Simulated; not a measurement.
# The cost of calculations on LiZn32S32

The system is a supercell of composition LiZn32S32. A run at the HSE06 level (65 atoms, 1×1×1 shifted k mesh) finished in 77 s, on one NVIDIA GB300 GPU and 8 threads of an Arm Neoverse V2. Every run below took under five minutes.

Cell: 65 atoms, edges of 10.713 Å, angles of 90°, 18.91 Å³ per atom. Single point with forces, populations and analysis of states, run with an electronic-structure code. Settings: plane waves to 420 eV with PAW; a 1×1×1 shifted k mesh; spin-polarised; symmetry off. HSE06 took 77 s on one NVIDIA GB300 GPU and 8 threads of an Arm Neoverse V2. Result: largest force 0.143 eV/Å.

At one k point in this cell, the results of HSE06 may be off.

Starting cell: 65 atoms, edges of 10.713 Å, angles of 90°, 18.91 Å³ per atom. Its atoms' positions may differ from those above. Relaxation of the atoms, run with an electronic-structure code. Further output: populations. Settings: plane waves to 420 eV with PAW; a 1×1×1 shifted k mesh; spin-polarised; symmetry off. PBEsol took 10 s on one NVIDIA GB300 GPU and 8 threads of an Arm Neoverse V2. Result: no gap, net moment 0.22 μB.

The HSE06 run was launched with `dft run in.yaml --threads 8 --pin off --max-ram 118750MiB --runs-dir r --events-out ev --progress --plain --backend cuda --devices 0,`.

Times are wall-clock times, each measured once on a host shared with other jobs, which makes it rough. Other jobs may have used the GPU too. The times of the program are those of a development build of December 2026. With spin, its times can include a search for a lower state. The 1×1×1 mesh is coarse, and a denser one would cost more. Results belong to these settings; their convergence is not shown here.
